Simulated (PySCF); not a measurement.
# Timings for C4H5N2O: OLYP and PBE0

C4H5N2O (SMILES COc1cn[n-]c1) has 12 atoms, and is taken here with a charge of −1 and with spin multiplicity 1. An NMR calculation at the PBE0/pcSseg-1 level (144 basis functions) finished in 18 s in PySCF, on 1 thread of an Intel Xeon Platinum 8488C (Sapphire Rapids). Every run below took under a minute.

Neighbour distances include: C–O 1.39 to 1.41 Å, N–N 1.33 Å, C–N 1.34 Å, C–C 1.39 Å. NMR calculations, run with PySCF 2.14.0 (with in-house routines). Settings: pcSseg-1 (144 functions); density fitting. Each run used 1 thread of an Intel Xeon Platinum 8488C (Sapphire Rapids).
- OLYP: 18 s; mean C shielding 76.2 ppm, mean H shielding 26.76 ppm, HOMO–LUMO gap 3.52 eV
- PBE0 (also field gradients and fields on a grid): 18 s; mean C shielding 74.4 ppm, mean H shielding 26.73 ppm, HOMO–LUMO gap 5.80 eV

No ratio is drawn from the two times, since the runs differ in settings.

Times are wall-clock times, each measured once on a host shared with other jobs, which makes it rough. Results belong to these settings; their convergence is not shown here.
